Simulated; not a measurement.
# How long does CCSD(T) take for C6H5ClF?

C6H5ClF (SMILES F[C+]1C=C(Cl)C=CC1) has 13 atoms, and is taken here with a charge of +1 and with spin multiplicity 1. A run at the CCSD(T)/def2-SVP level (141 basis functions) finished in 31 s, on 4 threads of an Arm Neoverse V1. Every run below took under a minute.

Neighbour distances: C–Cl 1.69 Å, C–F 1.31 Å, C–C 1.37 to 1.48 Å, C–H 1.10 to 1.12 Å. Single points, computed with an electronic-structure code. Each one ran with 4 threads of an Arm Neoverse V1.
- MP2 (def2-TZVPP, 329 functions; 12 frozen orbitals): 11 s; energy −790.26351 hartree, correlation energy −1.35342 hartree
- CCSD(T) (def2-SVP, 141 functions; 12 frozen orbitals): 31 s; energy −789.54614 hartree, correlation energy −1.17604 hartree

No ratio is drawn from the two times, since the runs differ in settings.

Another geometry was used too. Neighbour distances: C–Cl 1.67 Å, C–F 1.31 Å, C–C 1.35 to 1.47 Å, C–H 1.08 to 1.10 Å. Single point, run with an electronic-structure code. Settings: def2-SVP (141 functions); no search from other starts. r²SCAN-D4 took 2.3 s on 4 threads of an Arm Neoverse V1. Result: energy −790.79407 hartree.

The CCSD(T)/def2-SVP run was launched with `dft run input.yaml --threads 4 --pin off --max-ram 7830MiB --events-out events.jsonl --progress --plain --runs-dir runs`.

Each time is the wall time of a single run on a host shared with other jobs, which makes it rough. The times of the program are those of a development build of December 2026. Unless noted, its times include a search for a lower state from other starts. Results belong to these settings; their convergence is not shown here.
